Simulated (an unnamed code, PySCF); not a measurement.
# The cost of calculations on C5H9BrO

C5H9BrO (SMILES COC1CCC1Br) has 16 atoms, and is taken here as neutral and with spin multiplicity 1. A run at the CCSD(T)/def2-SVP level (161 basis functions) needed 3.4 min in the unnamed code, on 2 threads of an Intel Xeon at 2.5 GHz (Skylake/Cascade Lake).

Neighbour distances: C–Br 1.96 Å, C–O 1.39 to 1.41 Å, C–C 1.54 to 1.57 Å, C–H 1.11 to 1.12 Å. Single points, run with the unnamed code. Hardware for each run: 2 threads of an Intel Xeon at 2.5 GHz (Skylake/Cascade Lake).
- MP2 (def2-TZVPP, 360 functions; 15 frozen orbitals): 53 s; energy −2843.27852 hartree, correlation energy −1.36620 hartree
- CCSD(T) (def2-SVP, 161 functions; 15 frozen orbitals): 3.4 min; energy −2842.50619 hartree, correlation energy −1.21169 hartree

No cost ratio is given, since the runs differ in settings.

Another geometry was used too. Neighbour distances: C–Br 1.95 Å, C–O 1.39 to 1.41 Å, C–C 1.53 to 1.54 Å, C–H 1.09 to 1.10 Å. TDDFT calculation with polarisability, run with PySCF 2.14.0 (with in-house routines). Settings: def2-SVPD (236 functions); density fitting; PBE0 (6 singlets and 2 triplets). Result: lowest singlet excitation 5.85 eV, HOMO–LUMO gap 7.22 eV.

Neighbour distances: C–Br 1.95 Å, C–O 1.39 to 1.41 Å, C–C 1.53 to 1.54 Å, C–H 1.09 to 1.10 Å. Single point, run with the unnamed code. Settings: def2-SVP (161 functions); no search from other starts. r²SCAN-D4 took 11 s on 2 threads of an Intel Xeon at 2.5 GHz (Skylake/Cascade Lake). Result: energy −2844.61322 hartree, HOMO–LUMO gap 5.50 eV.

The CCSD(T)/def2-SVP run was launched with `dft run input.yaml --threads 2 --pin off --max-ram 5220MiB --events-out events.jsonl --progress --plain --runs-dir runs`.

Times are wall-clock times, each measured once on a shared host, where other jobs can slow it. The unnamed code was a development build of December 2026, and later builds may differ in speed. Unless noted, its times include a search for a lower state from other starts. The results hold for the settings shown, and need not be converged.
